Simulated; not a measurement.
# How long does r²SCAN take for Na2CO3?

The system is a crystal of composition Na2CO3. A relaxation of cell and atoms at the r²SCAN+rVV10 level (6 atoms, 6×6×6 k mesh) finished in 49 s, on 2 threads of an AMD EPYC (Zen 3). Every run below took under five minutes.

Starting cell: 6 atoms, space group R-3m, edges of 3.837 Å, angles of 81.8°, 9.15 Å³ per atom. Relaxation of cell and atoms, computed with an electronic-structure code. Settings: plane waves to 500 eV with PAW; a 6×6×6 k mesh; no spin polarisation. r²SCAN+rVV10 took 49 s on 2 threads of an AMD EPYC (Zen 3). Result: relaxed volume 9.07 Å³/atom, no gap.

Starting cell: 6 atoms, space group R-3m, edges of 4.412 Å, angles of 64.5°, 11.11 Å³ per atom. Relaxation of cell and atoms, computed with an electronic-structure code. Settings: plane waves to 420 eV with PAW; a 6×6×6 k mesh; no spin polarisation. PBEsol took 67 s on 2 threads of an AMD EPYC (Zen 3). Result: relaxed volume 9.15 Å³/atom, no gap.

The r²SCAN+rVV10 run was launched with `dft run input.yaml --threads 2 --pin off --max-ram 2211MiB --backend cpu --events-out ev --progress --plain --runs-dir out`.

Times are wall-clock times, each measured once on a shared host, where other jobs can slow it. The times of the program are those of a development build of December 2026. The results hold for the settings shown, and need not be converged.
